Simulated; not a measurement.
Timings for Ba3Nb2CdO9: PBE, HSE06 and more

The system is a crystal of composition Ba3Nb2CdO9. A run at the HSE06 level (15 atoms, 6×6×2 k mesh) took 2.3 min, on one NVIDIA H100 GPU and 2 threads of an AMD EPYC 7R13 (Zen 3). Every run below took under five minutes.

Cell: 15 atoms, space group P-3m1, edges of 5.891, 5.891 and 7.272 Å, angles of 90°, 90° and 120°, 14.57 Å³ per atom. Single points with forces, stress and bands on a path, run with an electronic-structure code. Settings: no spin polarisation. Hardware for each run: one NVIDIA H100 GPU and 2 threads of an AMD EPYC 7R13 (Zen 3).

Method  Basis        k mesh  Gap (eV)  Pressure (GPa)  Largest force (eV/Å)  Wall time  Notes
PBE     PAW, 420 eV  6×6×4   3.09      3.1             0.150                 4.5 s      also fields on a grid
r²SCAN  PAW, 500 eV  6×6×4   3.50      0.0             0.001                 4.4 s
HSE06   PAW, 420 eV  6×6×2   4.49      −1.7            0.400                 2.3 min    also fields on a grid
PBE0    PAW, 420 eV  6×6×2   5.24      −1.7            0.398                 2.3 min

No ratio to PBE is drawn for r²SCAN, HSE06 or PBE0, since the runs differ in settings.

Starting cell: 15 atoms, space group P-3m1, edges of 5.931, 5.931 and 7.335 Å, angles of 90°, 90° and 120°, 14.90 Å³ per atom. Relaxation of cell and atoms, run with an electronic-structure code. Settings: plane waves to 500 eV with PAW; a 6×6×4 k mesh; no spin polarisation. r²SCAN took 13 s on one NVIDIA H100 GPU and 2 threads of an AMD EPYC 7R13 (Zen 3). Result: relaxed volume 14.57 Å³/atom, gap 3.50 eV.

Each time is the wall time of a single run on a host shared with other jobs, which makes it rough. Other jobs may have used the GPU too. The times of the program are those of a development build of December 2026. Gaps are read on the k mesh, which can miss the band edges. The results hold for the settings shown, and need not be converged.
